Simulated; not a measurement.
# The cost of calculations on Rb2SeCl6

The system is a crystal of composition Rb2SeCl6. A relaxation of cell and atoms at the r²SCAN level (9 atoms, 4×4×4 k mesh) needed 40 s, on 1 thread of an Arm Neoverse V2. Every run below took under a minute.

Starting cell: 9 atoms, space group Fm-3m, edges of 7.124 Å, angles of 60°, 28.41 Å³ per atom. Relaxations of cell and atoms, computed with an electronic-structure code. Settings: a 4×4×4 k mesh; no spin polarisation.

| Method | Basis | Relaxed volume (Å³/atom) | Gap (eV) | Wall time | Hardware |
| --- | --- | --- | --- | --- | --- |
| PBE | PAW, 420 eV | 30.48 | 2.60 | 24 s | 1 thread, Intel Xeon Platinum 8375C (Ice Lake) |
| r²SCAN | PAW, 500 eV | 28.42 | 2.66 | 40 s | 1 thread, Arm Neoverse V2 |

No ratio is drawn from the two times, since the runs differ in hardware and settings.

The r²SCAN run was launched with `dft run input.yaml --threads 1 --pin off --max-ram 2560MiB --backend cpu --events-out ev --progress --plain --runs-dir out`.

Times are wall-clock times, each measured once on a shared host, where other jobs can slow it. The program was a development build of December 2026, and later builds may differ in speed. Gaps are read on the k mesh, which can miss the band edges. Results belong to these settings; their convergence is not shown here.
